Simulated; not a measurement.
# C2H5BO2 at 3 levels of theory: results, times and hardware

C2H5BO2 has 10 atoms, and is taken here as neutral and with spin multiplicity 1. A run at the CCSD(T)/def2-SVP level (95 basis functions) needed 6.9 s, on 2 threads of an Arm Neoverse V1.

Neighbour distances: C–O 1.42 Å, B–O 1.39 Å, B–C 1.55 to 1.88 Å, C–H 1.10 Å. Single points, computed with an electronic-structure code. Each run used 2 threads of an Arm Neoverse V1.

| Method | Basis | Energy (hartree) | Correlation energy (hartree) | Wall time | Notes |
| --- | --- | --- | --- | --- | --- |
| MP2 | def2-TZVPP (225 functions) | −254.13479 | −0.89773 | 4.2 s | 5 frozen orbitals |
| CCSD(T) | def2-SVP (95 functions) | −253.71717 | −0.77814 | 6.9 s | 5 frozen orbitals |

No cost ratio is given, since the runs differ in settings.

Another geometry was used too. Neighbour distances: C–O 1.40 Å, B–O 1.39 Å, B–C 1.57 to 1.88 Å, C–H 1.09 Å. Single point, computed with an electronic-structure code. Settings: def2-SVP (95 functions); no search from other starts. r²SCAN-D4 took 1.6 s on 2 threads of an Arm Neoverse V1. Result: energy −254.25726 hartree, HOMO–LUMO gap 8.12 eV.

The CCSD(T)/def2-SVP run was launched with `dft run input.yaml --threads 2 --pin off --max-ram 5220MiB --events-out events.jsonl --progress --plain --runs-dir runs`.

Each time is the wall time of a single run on a host shared with other jobs, which makes it rough. The times of the program are those of a development build of December 2026. Unless noted, its times include a search for a lower state from other starts. Results belong to these settings; their convergence is not shown here.
